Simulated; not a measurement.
What HF and r²SCAN cost for SnSiNH4

SnSiNH4 (SMILES N[Si]=[SnH2]) has 7 atoms, and is taken here as neutral and with spin multiplicity 2. A run at the r²SCAN-D4/def2-SVP level (78 basis functions) took 4.2 s, on 1 thread of an AMD EPYC 7R43 (Zen 3). Every run below took under ten seconds.

Neighbour distances: Sn–Si 2.63 Å, Si–N 1.72 Å, Sn–H 1.89 to 2.02 Å, N–H 1.01 Å. Single points, run with an electronic-structure code. Settings: unrestricted. Each one ran with 1 thread of an AMD EPYC 7R43 (Zen 3).

Method     Basis                    Energy (hartree)  Wall time  Notes
r²SCAN-D4  def2-SVP (78 functions)  −560.74648        4.2 s      no search from other starts; core potential
HF         STO-3G (45 functions)    −6304.79295       7.8 s

No ratio is drawn from the two times, since the runs differ in settings. ⟨S²⟩ of the unrestricted determinant reaches 0.99, against 0.75 for a pure spin state.

The r²SCAN-D4/def2-SVP run was launched with:
    dft run input.yaml --threads 1 --pin off --max-ram 2610MiB --events-out events.jsonl --progress --plain --runs-dir runs

Times are wall-clock times, each measured once on a shared host, where other jobs can slow it. The program was a development build of December 2026, and later builds may differ in speed. Unless noted, its times include a search for a lower state from other starts. Results belong to these settings; their convergence is not shown here.
